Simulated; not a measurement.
Timings for BH2O2Cl3: PBE, CCSD(T) and more

BH2O2Cl3 has 8 atoms, and is taken here as neutral and with spin multiplicity 1. A run at the CCSD(T)/def2-TZVPP level (247 basis functions) finished in 2.0 min, on 8 threads of an Arm Neoverse V1. Every run below took under five minutes.

Neighbour distances: B–Cl 1.78 to 1.83 Å, O–O 1.42 Å, B–O 1.65 Å, O–H 0.97 to 0.98 Å. The geometry need not be a minimum. Single points, run with an electronic-structure code. Each run used 8 threads of an Arm Neoverse V1.

Method     Basis                       Energy (hartree)  Correlation energy (hartree)  HOMO–LUMO gap (eV)  Wall time  Notes
LDA        def2-TZVPP (247 functions)  −1551.46125       –                             –                   0.90 s
PBE-D4     def2-TZVPP (247 functions)  −1556.50806       –                             –                   1.4 s
B97M-V     def2-TZVPP (247 functions)  −1556.85962       –                             –                   5.5 s
r²SCAN-D4  def2-TZVPP (247 functions)  −1557.07726       –                             –                   3.0 s
HF         STO-3G (44 functions)       −1537.04328       –                             –                   0.15 s
B3LYP-D4   def2-TZVPP (247 functions)  −1557.30636       –                             –                   1.9 s
PBE0-D4    def2-TZVPP (247 functions)  −1556.61367       –                             7.43                2.3 s
ωB97M-V    def2-TZVPP (247 functions)  −1557.13645       –                             –                   6.0 s
B2PLYP     def2-TZVPP (247 functions)  −1556.73863       –                             –                   3.5 s      18 frozen orbitals
MP2        def2-QZVPP (441 functions)  −1555.51828       −1.27827                      –                   12 s       18 frozen orbitals
RPA@PBE    def2-TZVPP (247 functions)  −1555.96864       −1.84772                      –                   3.3 s      18 frozen orbitals
CCSD(T)    def2-TZVPP (247 functions)  −1555.46773       −1.27312                      –                   2.0 min    18 frozen orbitals

On like hardware and at like settings, B2PLYP/def2-TZVPP took about 2.5 times as long as PBE-D4/def2-TZVPP, RPA@PBE/def2-TZVPP about 2.4 times and CCSD(T)/def2-TZVPP about 84 times. No ratio to PBE-D4/def2-TZVPP is drawn for MP2/def2-QZVPP, since the runs differ in settings.

The CCSD(T)/def2-TZVPP run was launched with:
    dft run in.yaml --threads 8 --pin off --events-out ev --progress --plain --max-ram 19148MiB

Times are wall-clock times, each measured once on a shared host, where other jobs can slow it. The times of the program are those of a development build of December 2026. Unless noted, its times include a search for a lower state from other starts. Results belong to these settings; their convergence is not shown here.
